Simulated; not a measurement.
# How long does CCSD(T) take for Al5N4H16?

Al5N4H16 has 25 atoms, and is taken here with a charge of −1 and with spin multiplicity 1. A run at the CCSD(T)/def2-TZVP level (405 basis functions) took 22 s, on one NVIDIA H100 GPU and 2 threads of an AMD EPYC 7R13 (Zen 3), building on an earlier run. Every run below took under a minute.

Neighbour distances: Al–N 1.93 to 1.98 Å, Al–H 1.62 to 1.65 Å, N–H 1.03 to 1.04 Å. Single points, run with an electronic-structure code. Settings: no search from other starts. Hardware for each run: one NVIDIA H100 GPU and 2 threads of an AMD EPYC 7R13 (Zen 3).

| Method | Basis | Energy (hartree) | Correlation energy (hartree) | HOMO–LUMO gap (eV) | Wall time | Notes |
| --- | --- | --- | --- | --- | --- | --- |
| PBE-D4 | def2-TZVP (405 functions) | −1440.36474 | – | 5.10 | 8.5 s | density fitting; started from an earlier run |
| r²SCAN-D4 | def2-TZVP (405 functions) | −1441.08710 | – | 5.86 | 12 s | density fitting; started from an earlier run |
| HF | 6-31G (133 functions) | −1436.84036 | – | 12.92 | 7.5 s |  |
| B3LYP-D4 | 6-31G (133 functions) | −1441.13602 | – | 6.90 | 8.0 s |  |
| PBE0-D4 | def2-TZVP (405 functions) | −1440.51292 | – | 7.07 | 11 s | density fitting; started from an earlier run; also forces |
| RPA@PBE | def2-TZVP (405 functions) | −1439.36353 | −2.25283 | – | 11 s | 29 frozen orbitals; started from an earlier run |
| CCSD(T) | def2-TZVP (405 functions) | −1438.68697 | −1.45430 | – | 22 s | 29 frozen orbitals; started from an earlier run |

No ratio to PBE-D4/def2-TZVP is drawn for the higher levels, because of different settings or a start from an earlier run.

The CCSD(T)/def2-TZVP run was launched with `dft run in.yaml --threads 2 --pin off --events-out ev --progress --plain --max-ram 32768MiB --backend cuda --devices 0, --max-vram 18GiB`.

Each time is the wall time of a single run on a host shared with other jobs, which makes it rough. Other jobs may have used the GPU too. The program was a development build of December 2026, and later builds may differ in speed. Results belong to these settings; their convergence is not shown here.
